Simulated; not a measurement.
# Timings for Pb3S8: PBE, MP2 and more

Pb3S8 has 11 atoms, and is taken here as neutral and with spin multiplicity 5, which need not be its ground state. A run at the MP2/def2-SVP level (222 basis functions) took 69 s, on 4 threads of an Intel Xeon at 2.5 GHz, building on an earlier run. Every run below took under five minutes.

Neighbour distances: Pb–S 2.64 to 2.84 Å, S–S 1.96 to 2.22 Å. No bond of normal length joins Pb3S6 and S2, which come within 3.18 Å. Single points, run with an electronic-structure code. Settings: def2-SVP (222 functions); unrestricted; no search from other starts; core potential; started from an earlier run. Each one ran with 4 threads of an Intel Xeon at 2.5 GHz.

| Method | Energy (hartree) | Correlation energy (hartree) | Wall time | Notes |
| --- | --- | --- | --- | --- |
| PBE-D4 | −3762.20386 | – | 22 s |  |
| B97M-V | −3762.58713 | – | 1.7 min |  |
| r²SCAN-D4 | −3763.49253 | – | 69 s |  |
| HF | −3754.88764 | – | 65 s |  |
| PBE0-D4 | −3762.31899 | – | 49 s |  |
| MP2 | −3756.16866 | −1.28103 | 69 s | 52 frozen orbitals |

No ratio to PBE-D4 is drawn for the higher levels, because of a start from an earlier run.

The MP2 run was launched with `dft run in.yaml --threads 4 --pin off --events-out ev --progress --plain --max-ram 6963MiB`.

Each time is the wall time of a single run on a host shared with other jobs, which makes it rough. The program was a development build of December 2026, and later builds may differ in speed. The results hold for the settings shown, and need not be converged.
